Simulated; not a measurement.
# How long does HSE06 take for MnGa47N48?

The system is a supercell of composition MnGa47N48. A relaxation of the atoms at the HSE06 level (96 atoms, 1×1×1 shifted k mesh) finished in 4.7 min, on one NVIDIA GB300 GPU and 8 threads of an Arm Neoverse V2. Every run below took under five minutes.

Starting cell: 96 atoms, edges of 9.548, 11.025 and 10.371 Å, angles of 90°, 11.37 Å³ per atom. Relaxation of the atoms, computed with an electronic-structure code. Further output: populations and analysis of states. Settings: plane waves to 420 eV with PAW; a 1×1×1 shifted k mesh; spin-polarised; symmetry off. HSE06 took 4.7 min on one NVIDIA GB300 GPU and 8 threads of an Arm Neoverse V2. Result: gap 1.77 eV, net moment 4.00 μB.

Starting cell: 96 atoms, edges of 9.548, 11.025 and 10.371 Å, angles of 90°, 11.37 Å³ per atom. Its atoms' positions may differ from those above. Relaxation of the atoms, run with an electronic-structure code. Further output: populations. Settings: plane waves to 420 eV with PAW; a 1×1×1 shifted k mesh; spin-polarised; symmetry off. PBEsol took 21 s on one NVIDIA GB300 GPU and 8 threads of an Arm Neoverse V2. Result: gap 0.23 eV, net moment 4.00 μB.

The HSE06 run was launched with `dft run in.yaml --threads 8 --pin off --max-ram 118750MiB --runs-dir r --events-out ev --progress --plain --backend cuda --devices 0,`.

Each time is the wall time of a single run on a shared host, where other jobs can slow it. Other jobs may have used the GPU too. The program was a development build of December 2026, and later builds may differ in speed. With spin, its times can include a search for a lower state. Gaps lie between the cell's highest filled and lowest empty level on the k mesh. Results belong to these settings; their convergence is not shown here.
